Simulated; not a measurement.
# The cost of calculations on C8Li

C8Li has 9 atoms, and is taken here with a charge of −1 and with spin multiplicity 1. A run at the CCSD(T)/def2-SVPD level (172 basis functions) finished in 64 s, on 4 threads of an Arm Neoverse V1, building on an earlier run. Every run below took under five minutes.

Neighbour distances: C–C 1.26 to 1.61 Å, Li–C 2.08 to 2.30 Å. Single points, run with an electronic-structure code. Settings: no search from other starts. Each run used 4 threads of an Arm Neoverse V1.

| Method | Basis | Energy (hartree) | Correlation energy (hartree) | HOMO–LUMO gap (eV) | Wall time | Notes |
| --- | --- | --- | --- | --- | --- | --- |
| PBE-D4 | def2-TZVPD (313 functions) | −311.83717 | – | 1.56 | 5.0 s | started from an earlier run; also forces |
| r²SCAN-D4 | def2-TZVPD (313 functions) | −312.04589 | – | 1.74 | 7.0 s | started from an earlier run |
| HF | STO-3G (45 functions) | −306.00286 | – | 7.17 | 0.20 s |  |
| HSE06-D4 | def2-TZVPD (313 functions) | −311.80927 | – | 2.33 | 7.0 s | started from an earlier run |
| PBE0-D4 | def2-TZVPD (313 functions) | −311.82508 | – | 3.03 | 8.5 s | started from an earlier run |
| r²SCAN0-D4 | def2-TZVPD (313 functions) | −311.98377 | – | 3.15 | 9.0 s | started from an earlier run |
| PBE-QIDH | def2-TZVPD (313 functions) | −311.75307 | – | – | 13 s | 8 frozen orbitals; started from an earlier run |
| MP2 | def2-TZVPD (313 functions) | −311.43598 | −1.24669 | – | 13 s | 8 frozen orbitals; started from an earlier run |
| CCSD(T) | def2-SVPD (172 functions) | −310.97739 | −1.12907 | – | 64 s | 8 frozen orbitals; started from an earlier run |

No ratio to PBE-D4/def2-TZVPD is drawn for the higher levels, since the runs differ in settings.

The CCSD(T)/def2-SVPD run was launched with `dft run in.yaml --threads 4 --pin off --events-out ev --progress --plain --max-ram 4787MiB`.

Each time is the wall time of a single run on a shared host, where other jobs can slow it. The program was a development build of December 2026, and later builds may differ in speed. Results belong to these settings; their convergence is not shown here.
